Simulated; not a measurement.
# The cost of calculations on CHF2Si

CHF2Si (SMILES F[C]=[SiH]F) has 5 atoms, and is taken here as neutral and with spin multiplicity 2. A run at the r²SCAN-D4/def2-SVP level (65 basis functions) needed 9.0 s, on 1 thread of an Intel Xeon at 2.5 GHz (Skylake/Cascade Lake). Every run below took under ten seconds.

Neighbour distances: Si–F 1.60 Å, Si–C 1.79 Å, C–F 1.35 Å, Si–H 1.46 Å. Single points, run with an electronic-structure code. Settings: unrestricted. Each one ran with 1 thread of an Intel Xeon at 2.5 GHz (Skylake/Cascade Lake).

| Method | Basis | Energy (hartree) | Wall time | Notes |
| --- | --- | --- | --- | --- |
| r²SCAN-D4 | def2-SVP (65 functions) | −527.34801 | 9.0 s | no search from other starts |
| HF | STO-3G (25 functions) | −519.50323 | 1.9 s |  |

No cost ratio is given, since the runs differ in settings. ⟨S²⟩ of the unrestricted determinant reaches 1.47, against 0.75 for a pure spin state.

The r²SCAN-D4/def2-SVP run was launched with `dft run input.yaml --threads 1 --pin off --max-ram 2610MiB --events-out events.jsonl --progress --plain --runs-dir runs`.

Each time is the wall time of a single run on a shared host, where other jobs can slow it. The program was a development build of December 2026, and later builds may differ in speed. Unless noted, its times include a search for a lower state from other starts. Results belong to these settings; their convergence is not shown here.
